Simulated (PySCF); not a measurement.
# AlHSF2 at 2 levels of theory: results, times and hardware

The system is AlHSF2 in a periodic box. A run at the G₀W₀@PBE0 level (5 atoms, 1×1×1 k mesh) took 18 s in PySCF, on 2 threads of an Arm Neoverse V2, building on an earlier run.

Cell: 5 atoms, edges of 11.000, 13.000 and 12.000 Å, angles of 90°. Single points, computed with PySCF 2.14.0. Settings: Gaussian basis cc-pvdz (all-electron); a 1×1×1 k mesh; no spin polarisation; integrals read from an earlier run. Each one ran with 2 threads of an Arm Neoverse V2.

| Method | Gap (eV) | Correlation energy (eV/atom) | Wall time | Notes |
| --- | --- | --- | --- | --- |
| RPA@PBE | – | −4.631 | 21 s | 12 frozen bands; time includes a second solve with a finite-size correction |
| G₀W₀@PBE0 | 11.10 | – | 18 s | 12 frozen bands |

No cost ratio is given, because of a start from an earlier run. The 11.10 eV of G₀W₀@PBE0 is a quasiparticle gap; its starting point has 7.00 eV.

The G₀W₀@PBE0 run was launched with `OMP_NUM_THREADS=2 python -u run.py > log`.

Each time is the wall time of a single run on a host shared with other jobs, which makes it rough. Gaps lie between the cell's highest filled and lowest empty level on the k mesh. Results belong to these settings; their convergence is not shown here.
